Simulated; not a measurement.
# C5H3ClF3N: results and run times by method

C5H3ClF3N (SMILES FC(F)(F)n1cccc1Cl) has 13 atoms, and is taken here as neutral and with spin multiplicity 1. A run at the r²SCAN-D4/def2-SVP level (159 basis functions) needed 7.5 s, on 2 threads of an Intel Xeon at 2.5 GHz (Skylake/Cascade Lake). Every run below took under ten seconds.

Neighbour distances include: C–Cl 1.70 Å, C–F 1.33 to 1.34 Å, C–N 1.38 to 1.40 Å, C–C 1.36 to 1.42 Å. Single points, run with an electronic-structure code. Hardware for each run: 2 threads of an Intel Xeon at 2.5 GHz (Skylake/Cascade Lake).
- r²SCAN-D4 (def2-SVP, 159 functions; no search from other starts): 7.5 s; energy −1005.96959 hartree, HOMO–LUMO gap 4.93 eV
- HF (STO-3G, 57 functions): 1.4 s; energy −991.18348 hartree

No ratio is drawn from the two times, since the runs differ in settings.

The r²SCAN-D4/def2-SVP run was launched with `dft run input.yaml --threads 2 --pin off --max-ram 5220MiB --events-out events.jsonl --progress --plain --runs-dir runs`.

Times are wall-clock times, each measured once on a shared host, where other jobs can slow it. The program was a development build of December 2026, and later builds may differ in speed. Unless noted, its times include a search for a lower state from other starts. The results hold for the settings shown, and need not be converged.
